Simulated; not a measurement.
# What r²SCAN and CCSD(T) cost for C4H8O3Si

C4H8O3Si (SMILES C=C[SiH]1OCOCO1) has 16 atoms, and is taken here as neutral and with spin multiplicity 1. A run at the CCSD(T)/def2-SVP level (156 basis functions) finished in 14 s, on 4 threads of an AMD EPYC 9R45 (Zen 5). Every run below took under a minute.

Neighbour distances include: Si–O 1.67 to 1.68 Å, Si–C 1.85 Å, C–O 1.40 Å, C–C 1.34 Å. Single points, run with an electronic-structure code. Each one ran with 4 threads of an AMD EPYC 9R45 (Zen 5).
- MP2 (def2-TZVPP, 371 functions; 12 frozen orbitals): 4.2 s; energy −671.34696 hartree, correlation energy −1.46380 hartree
- CCSD(T) (def2-SVP, 156 functions; 12 frozen orbitals): 14 s; energy −670.58649 hartree, correlation energy −1.26460 hartree

No ratio is drawn from the two times, since the runs differ in settings.

Another geometry was used too. Neighbour distances include: Si–O 1.64 Å, Si–C 1.87 Å, C–O 1.38 to 1.39 Å, C–C 1.32 Å. Single point, run with an electronic-structure code. Settings: def2-SVP (156 functions); no search from other starts. r²SCAN-D4 took 0.74 s on 4 threads of an AMD EPYC 9R45 (Zen 5). Result: energy −671.83087 hartree.

The CCSD(T)/def2-SVP run was launched with `dft run input.yaml --threads 4 --pin off --max-ram 7830MiB --events-out events.jsonl --progress --plain --runs-dir runs`.

Times are wall-clock times, each measured once on a shared host, where other jobs can slow it. The program was a development build of December 2026, and later builds may differ in speed. Unless noted, its times include a search for a lower state from other starts. The results hold for the settings shown, and need not be converged.
